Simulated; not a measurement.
# What PBE and r²SCAN cost for Ta2CrRe

The system is a crystal of composition Ta2CrRe. A relaxation of cell and atoms at the r²SCAN level (4 atoms, 12×12×12 k mesh) finished in 74 s, on 1 thread of an Arm Neoverse V2. Every run below took under five minutes.

Starting cell: 4 atoms, space group Fm-3m, edges of 4.449 Å, angles of 60°, 15.57 Å³ per atom. Relaxations of cell and atoms, run with an electronic-structure code. Settings: a 12×12×12 k mesh; no spin polarisation.
- PBE (plane waves to 420 eV with PAW): 33 s on 1 thread of an Arm Neoverse V1; relaxed volume 15.73 Å³/atom, no gap
- r²SCAN (plane waves to 500 eV with PAW): 74 s on 1 thread of an Arm Neoverse V2; relaxed volume 15.50 Å³/atom, no gap

No cost ratio is given, since the runs differ in hardware and settings.

The r²SCAN run was launched with `dft run input.yaml --threads 1 --pin off --max-ram 2560MiB --backend cpu --events-out ev --progress --plain --runs-dir out`.

Times are wall-clock times, each measured once on a shared host, where other jobs can slow it. The program was a development build of December 2026, and later builds may differ in speed. Results belong to these settings; their convergence is not shown here.
